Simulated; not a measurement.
# TaGe3N3 at 2 levels of theory: results, times and hardware

The system is a crystal of composition TaGe3N3. A run at the r²SCAN level (7 atoms, 10×10×10 k mesh) took 1.8 min, on 1 thread of an Intel Xeon Platinum 8259CL (Cascade Lake). Every run below took under five minutes.

Starting cell: 7 atoms, space group I4mm, edges of 5.823 Å, angles of 136.2°, 136.2° and 63.7°, 13.33 Å³ per atom. Relaxation of cell and atoms, run with an electronic-structure code. Settings: plane waves to 420 eV with PAW; a 6×6×6 k mesh; no spin polarisation. PBE took 3.6 min on 1 thread of an Intel Xeon Platinum 8259CL (Cascade Lake). Result: relaxed volume 14.37 Å³/atom, no gap.

Another cell: 7 atoms, space group I4mm, edges of 7.339 Å, angles of 147.6°, 147.6° and 46.5°, 16.19 Å³ per atom. Single point with forces and stress, computed with an electronic-structure code. Settings: plane waves to 500 eV with PAW; a 10×10×10 k mesh; no spin polarisation. r²SCAN took 1.8 min on 1 thread of an Intel Xeon Platinum 8259CL (Cascade Lake). Result: no gap, pressure −3.3 GPa, largest force 0.775 eV/Å.

The forces show that the atoms are well away from equilibrium.

The r²SCAN run was launched with `dft run input.yaml --threads 1 --pin off --max-ram 2560MiB --backend cpu --events-out ev --progress --plain --runs-dir out`.

Times are wall-clock times, each measured once on a host shared with other jobs, which makes it rough. The times of the program are those of a development build of December 2026. Results belong to these settings; their convergence is not shown here.
